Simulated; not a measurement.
# NaHF: results and run times by method

NaHF has 3 atoms, and is taken here with a charge of −1 and with spin multiplicity 1. A run at the PBE0-D4/aug-cc-pVTZ level (119 basis functions) needed 2.0 s, on 1 thread of an Intel Xeon Platinum 8488C (Sapphire Rapids). Every run below took under ten seconds.

Neighbour distances: Na–F 2.37 Å. No bond of normal length joins H and NaF, which come within 2.66 Å. Single points with forces, computed with an electronic-structure code. Settings: aug-cc-pVTZ (119 functions).
- HF: 1.2 s on 1 thread of an Arm Neoverse V1; energy −261.91264 hartree
- PBE0-D4: 2.0 s on 1 thread of an Intel Xeon Platinum 8488C (Sapphire Rapids); energy −262.60526 hartree

No cost ratio is given, since the runs differ in hardware.

The PBE0-D4 run was launched with `dft run input.yaml --threads 1 --pin off --max-ram 2560MiB --backend cpu --events-out ev --progress --plain --runs-dir out`.

Times are wall-clock times, each measured once on a shared host, where other jobs can slow it. The program was a development build of December 2026, and later builds may differ in speed. Unless noted, its times include a search for a lower state from other starts. Results belong to these settings; their convergence is not shown here.
